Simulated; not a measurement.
# AlNH3O at 3 levels of theory: results, times and hardware

AlNH3O (SMILES [NH2][AlH][O]) has 6 atoms, and is taken here as neutral and with spin multiplicity 2. A geometry optimisation at the MP2/def2-TZVP level (117 basis functions) took 2.5 min, on 1 thread of an Arm Neoverse N1. Every run below took under five minutes.

Neighbour distances at the start: Al–O 1.74 Å, Al–N 1.81 Å, Al–H 1.59 Å, N–H 1.02 Å. Geometry optimisations, run with an electronic-structure code. Settings: def2-TZVP (117 functions); unrestricted.
- PBE0-D4: 41 s on 1 thread of an Intel Xeon 6975P-C (Granite Rapids); energy −374.01154 hartree, dipole 2.48 D
- MP2: 2.5 min on 1 thread of an Arm Neoverse N1; energy −373.54700 hartree, correlation energy −0.46932 hartree

No cost ratio is given, since the runs differ in hardware and settings.

Another geometry was used too. Neighbour distances: Al–O 1.59 Å, Al–N 1.82 Å, Al–H 1.55 Å, N–H 1.01 Å. Single point, run with an electronic-structure code. Settings: def2-SVP (61 functions); unrestricted; no search from other starts. r²SCAN-D4 took 1.6 s on 1 thread of an Intel Xeon 6975P-C (Granite Rapids). Result: energy −373.88531 hartree.

The MP2/def2-TZVP run was launched with `dft run input.yaml --threads 1 --pin off --max-ram 2560MiB --backend cpu --events-out ev --progress --plain --runs-dir out`.

Each time is the wall time of a single run on a host shared with other jobs, which makes it rough. The times of the program are those of a development build of December 2026. Unless noted, its times include a search for a lower state from other starts. The results hold for the settings shown, and need not be converged.
